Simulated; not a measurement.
# Timings for C4H9BO2: HF and r²SCAN

C4H9BO2 (SMILES BC1(OC)CCO1) has 16 atoms, and is taken here as neutral and with spin multiplicity 1. A run at the r²SCAN-D4/def2-SVP level (143 basis functions) needed 3.0 s, on 2 threads of an Arm Neoverse V2. Every run below took under ten seconds.

Neighbour distances include: C–O 1.40 to 1.45 Å, C–C 1.53 to 1.56 Å, B–C 1.57 Å, C–H 1.09 to 1.10 Å. Single points, run with an electronic-structure code. Each run used 2 threads of an Arm Neoverse V2.

| Method | Basis | Energy (hartree) | HOMO–LUMO gap (eV) | Wall time | Notes |
| --- | --- | --- | --- | --- | --- |
| r²SCAN-D4 | def2-SVP (143 functions) | −332.61137 | 3.63 | 3.0 s | no search from other starts |
| HF | STO-3G (44 functions) | −326.89015 | – | 0.24 s |  |

No ratio is drawn from the two times, since the runs differ in settings.

The r²SCAN-D4/def2-SVP run was launched with `dft run input.yaml --threads 2 --pin off --max-ram 5220MiB --events-out events.jsonl --progress --plain --runs-dir runs`.

Times are wall-clock times, each measured once on a shared host, where other jobs can slow it. The program was a development build of December 2026, and later builds may differ in speed. Unless noted, its times include a search for a lower state from other starts. The results hold for the settings shown, and need not be converged.
